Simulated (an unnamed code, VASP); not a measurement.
# BaH6Te: results and run times by method

The system is a crystal of composition BaH6Te. A relaxation of cell and atoms at the r²SCAN+rVV10 level (8 atoms, 6×6×6 k mesh) finished in 3.0 min in the unnamed code, on 4 threads of an Arm Neoverse V1.

Starting cell: 8 atoms, space group Amm2, edges of 3.858, 5.063 and 5.063 Å, angles of 74.3°, 90° and 90°, 11.90 Å³ per atom. Relaxation of cell and atoms, computed with the unnamed code. Further output: fields on a grid. Settings: plane waves to 500 eV with PAW; a 6×6×6 k mesh; no spin polarisation. r²SCAN+rVV10 took 3.0 min on 4 threads of an Arm Neoverse V1. Result: relaxed volume 13.60 Å³/atom, no gap.

The cell is the same as at the start above. Single point with forces and stress, computed with VASP 6.6.1. Settings: plane waves to 500 eV with PAW (Ba_sv, H, Te); a 6×4×4 k mesh; no spin polarisation. PBEsol result: no gap, pressure 0.6 GPa, largest force 0.069 eV/Å.

The r²SCAN+rVV10 run was launched with `dft run input.yaml --threads 4 --pin off --max-ram 4608MiB --backend cpu --events-out ev --progress --plain --runs-dir out`.

Times are wall-clock times, each measured once on a host shared with other jobs, which makes it rough. The times of the unnamed code are those of a development build of December 2026. Results belong to these settings; their convergence is not shown here.
